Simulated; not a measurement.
Timings for GaNHOCl: HF and r²SCAN

GaNHOCl (SMILES O[N-][Ga+][Cl]) has 5 atoms, and is taken here as neutral and with spin multiplicity 1. A run at the r²SCAN-D4/def2-SVP level (83 basis functions) needed 2.6 s, on 1 thread of an Arm Neoverse V1. Every run below took under ten seconds.

Neighbour distances: Ga–Cl 2.13 Å, Ga–N 1.85 Å, N–O 1.35 Å, O–H 0.98 Å. Single points, computed with an electronic-structure code. Each one ran with 1 thread of an Arm Neoverse V1.

Method     Basis                    Energy (hartree)  Wall time  Notes
r²SCAN-D4  def2-SVP (83 functions)  −2514.97484       2.6 s      no search from other starts
HF         STO-3G (38 functions)    −2483.56360       0.44 s

No cost ratio is given, since the runs differ in settings.

The r²SCAN-D4/def2-SVP run was launched with:
    dft run input.yaml --threads 1 --pin off --max-ram 2610MiB --events-out events.jsonl --progress --plain --runs-dir runs

Times are wall-clock times, each measured once on a shared host, where other jobs can slow it. The program was a development build of December 2026, and later builds may differ in speed. Unless noted, its times include a search for a lower state from other starts. Results belong to these settings; their convergence is not shown here.
